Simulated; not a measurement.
# CH3Ta: results and run times by method

CH3Ta has 5 atoms, and is taken here as neutral and with spin multiplicity 7, which need not be its ground state. A run at the CCSDT(Q)/def2-SVP level (61 basis functions) needed 14 s, on one NVIDIA H100 GPU and 2 threads of an AMD EPYC 7R13 (Zen 3). Every run below took under a minute.

Neighbour distances: Ta–C 2.14 Å, C–H 1.10 to 1.11 Å. Single points, run with an electronic-structure code. Settings: def2-SVP (61 functions); unrestricted; core potential.

| Method | Energy (hartree) | Correlation energy (hartree) | Wall time | Hardware | Notes |
| --- | --- | --- | --- | --- | --- |
| BLYP | −96.52389 | – | 8.0 s | 1 thread, AMD EPYC 7R13 (Zen 3) |  |
| PBE | −96.55055 | – | 7.0 s | 1 thread, AMD EPYC 7R13 (Zen 3) |  |
| r²SCAN | −96.59765 | – | 17 s | 1 thread, AMD EPYC 7R13 (Zen 3) |  |
| HF | −95.75228 | – | 1.7 s | 1 thread, AMD EPYC 7R13 (Zen 3) |  |
| B3LYP | −96.59567 | – | 2.5 s | 1 thread, AMD EPYC 7R13 (Zen 3) |  |
| PBE0 | −96.52485 | – | 2.3 s | 1 thread, AMD EPYC 7R13 (Zen 3) |  |
| ωB97M-V | −96.44940 | – | 25 s | 1 thread, AMD EPYC 7R13 (Zen 3) |  |
| B2PLYP | −96.32482 | – | 3.7 s | 1 thread, AMD EPYC 7R13 (Zen 3) | 5 frozen orbitals |
| RPA@PBE | −96.10345 | −0.37108 | 10 s | 1 thread, AMD EPYC 7R13 (Zen 3) | 5 frozen orbitals |
| CCSD(T) | −95.96544 | −0.21316 | 20 s | 1 thread, AMD EPYC 7R13 (Zen 3) | 5 frozen orbitals |
| CCSDT(Q) | −95.96635 | −0.21407 | 14 s | 1 × NVIDIA H100 + 2 threads, AMD EPYC 7R13 (Zen 3) | 5 frozen orbitals |

No ratio to PBE is drawn for the higher levels, because of different hardware or searches for a lower state. CCSDT(Q) lies 0.91 millihartree below CCSD(T).

The CCSDT(Q) run was launched with `dft run in.yaml --threads 2 --pin off --events-out ev --progress --plain --max-ram 24576MiB --backend cuda --devices 0, --max-vram 18GiB`.

Each time is the wall time of a single run on a host shared with other jobs, which makes it rough. Other jobs may have used the GPU too. The times of the program are those of a development build of December 2026. Unless noted, its times include a search for a lower state from other starts. Results belong to these settings; their convergence is not shown here.
